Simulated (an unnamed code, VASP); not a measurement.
# TaPt2N3 at 2 levels of theory: results, times and hardware

The system is a crystal of composition TaPt2N3. A relaxation of cell and atoms at the r²SCAN+rVV10 level (6 atoms, 6×6×6 k mesh) finished in 37 min in VASP, with 1 MPI rank on an Intel Xeon.

Starting cell: 6 atoms, space group Cmmm, edges of 4.195, 4.195 and 4.237 Å, angles of 90°, 90° and 104.6°, 12.02 Å³ per atom. Relaxation of cell and atoms, run with VASP 6.6.1. Settings: plane waves to 600 eV with PAW (N, Pt, Ta_pv); a 6×6×6 k mesh; no spin polarisation. r²SCAN+rVV10 took 37 min with 1 MPI rank on an Intel Xeon. Result: relaxed volume 12.28 Å³/atom, no gap.

The time of r²SCAN+rVV10 includes a first step with PBE, which took 71 s.

Starting cell: 6 atoms, space group Cmmm, edges of 5.634, 5.634 and 3.262 Å, angles of 90°, 90° and 142.1°, 10.60 Å³ per atom. Relaxation of cell and atoms, run with the unnamed code. Settings: plane waves to 420 eV with PAW; a 6×6×6 k mesh; no spin polarisation; PBEsol. Result: relaxed volume 11.43 Å³/atom, no gap.

Each step of the r²SCAN+rVV10 run was launched with `mpirun -np 1 vasp_std > vasp.out`.

Each time is the wall time of a single run on a host shared with other jobs, which makes it rough. The unnamed code was a development build of December 2026. Results belong to these settings; their convergence is not shown here.
